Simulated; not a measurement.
# Timings for NaIn31O48: PBE, HSE06 and more

The system is a supercell of composition NaIn31O48 with a charge of −2 per cell. A run at the HSE06 level (80 atoms, 1×1×1 shifted k mesh) took 26 s, on one NVIDIA GB200 GPU and 8 threads of an Arm Neoverse V2. Every run below took under a minute.

Cell: 80 atoms, edges of 10.161 Å, angles of 90°, 13.12 Å³ per atom. Single points with forces, populations and analysis of states, computed with an electronic-structure code. Settings: a 1×1×1 shifted k mesh; no spin polarisation; symmetry off.

| Method | Basis | Gap (eV) | Largest force (eV/Å) | Wall time | Hardware |
| --- | --- | --- | --- | --- | --- |
| LDA | PAW, 420 eV | 2.05 | 0.112 | 6.7 s | 1 × NVIDIA H100 + 4 threads, AMD EPYC 7R13 (Zen 3) |
| PBE | PAW, 420 eV | 2.15 | 0.144 | 3.6 s | 1 × NVIDIA H100 + 4 threads, AMD EPYC 7R13 (Zen 3) |
| r²SCAN | PAW, 500 eV | 2.61 | 0.068 | 7.4 s | 1 × NVIDIA H100 + 4 threads, AMD EPYC 7R13 (Zen 3) |
| HSE06 | PAW, 420 eV | 3.56 | 0.191 | 26 s | 1 × NVIDIA GB200 + 8 threads, Arm Neoverse V2 |
| PBE0 | PAW, 420 eV | 4.29 | 0.193 | 44 s | 1 × NVIDIA H100 + 4 threads, AMD EPYC 7R13 (Zen 3) |

No ratio to PBE is drawn for r²SCAN, HSE06 or PBE0, because of different hardware or settings or a GPU on a shared host. The gap is 1.41 eV wider with HSE06 than with PBE.

Starting cell: 80 atoms, edges of 10.161 Å, angles of 90°, 13.12 Å³ per atom. Its atoms' positions may differ from those above. Relaxation of the atoms, computed with an electronic-structure code. Further output: populations and analysis of states. Settings: plane waves to 420 eV with PAW; a 1×1×1 shifted k mesh; no spin polarisation; symmetry off. HSE06 took 37 s on one NVIDIA GB200 GPU and 8 threads of an Arm Neoverse V2. Result: gap 3.58 eV.

The HSE06 (single point) run was launched with `dft run in.yaml --threads 8 --pin off --max-ram 118750MiB --runs-dir r --events-out ev --progress --plain --backend cuda --devices 0, --max-vram 170GiB`.

Each time is the wall time of a single run on a host shared with other jobs, which makes it rough. Other jobs may have used the GPU too. The program was a development build of December 2026, and later builds may differ in speed. Gaps lie between the cell's highest filled and lowest empty level on the k mesh. The results hold for the settings shown, and need not be converged.
